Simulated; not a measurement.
# What LDA and r²SCAN cost for Ta8PN6

The system is a supercell of composition Ta8PN6. A run at the r²SCAN level (15 atoms, 4×4×4 k mesh) finished in 8.1 s, on 4 threads of an AMD EPYC 9R45 (Zen 5). Every run below took under ten seconds.

Cell: 15 atoms, edges of 6.245 Å, angles of 60°, 11.48 Å³ per atom. Single points with forces, run with an electronic-structure code. Settings: a 4×4×4 k mesh; no spin polarisation. Each one ran with 4 threads of an AMD EPYC 9R45 (Zen 5).
- LDA (plane waves to 420 eV with PAW (an earlier set)): 4.5 s; no gap, largest force 0.390 eV/Å
- PBEsol (plane waves to 420 eV with PAW (an earlier set)): 4.5 s; no gap, largest force 0.258 eV/Å
- r²SCAN (plane waves to 500 eV with PAW (an earlier set)): 8.1 s; no gap, largest force 0.321 eV/Å

No ratio to LDA is drawn for r²SCAN, since the runs differ in settings.

The r²SCAN run was launched with `dft run input.yaml --threads 4 --pin off --max-ram 9420MiB --backend cpu --events-out ev --progress --plain --runs-dir out`.

Each time is the wall time of a single run on a shared host, where other jobs can slow it. The program was a development build of December 2026, and later builds may differ in speed. The results hold for the settings shown, and need not be converged.
